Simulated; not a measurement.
# The cost of calculations on CHGaSi2

CHGaSi2 (SMILES C1=[Si]2[Ga+][Si-]12) has 5 atoms, and is taken here as neutral and with spin multiplicity 1. A run at the CCSD(T)/def2-TZVP level (159 basis functions) took 12 s, on 2 threads of an Intel Xeon 6975P-C (Granite Rapids).

Neighbour distances: Ga–Si 2.73 Å, Si–Si 2.47 Å, Si–C 1.79 Å, C–H 1.09 Å. Single points, run with an electronic-structure code. Each one ran with 2 threads of an Intel Xeon 6975P-C (Granite Rapids).
- PBE0 (def2-TZVPD, 186 functions; also forces): 3.9 s; energy −2541.97031 hartree, HOMO–LUMO gap 2.94 eV, dipole 0.29 D
- CCSD(T) (def2-TZVP, 159 functions; 20 frozen orbitals): 12 s; energy −2540.13424 hartree, correlation energy −0.62465 hartree

No ratio is drawn from the two times, since the runs differ in settings.

Another geometry was used too. Neighbour distances: Ga–Si 2.71 Å, Si–Si 2.59 Å, Si–C 1.82 Å, C–H 1.08 Å. Single point, computed with an electronic-structure code. Settings: def2-SVP (87 functions); no search from other starts. r²SCAN-D4 took 0.80 s on 2 threads of an Intel Xeon 6975P-C (Granite Rapids). Result: energy −2541.93554 hartree, HOMO–LUMO gap 1.70 eV.

The CCSD(T)/def2-TZVP run was launched with `dft run input.yaml --threads 2 --pin off --max-ram 4350MiB --events-out events.jsonl --progress --plain --runs-dir runs`.

Each time is the wall time of a single run on a host shared with other jobs, which makes it rough. The program was a development build of December 2026, and later builds may differ in speed. Unless noted, its times include a search for a lower state from other starts. Results belong to these settings; their convergence is not shown here.
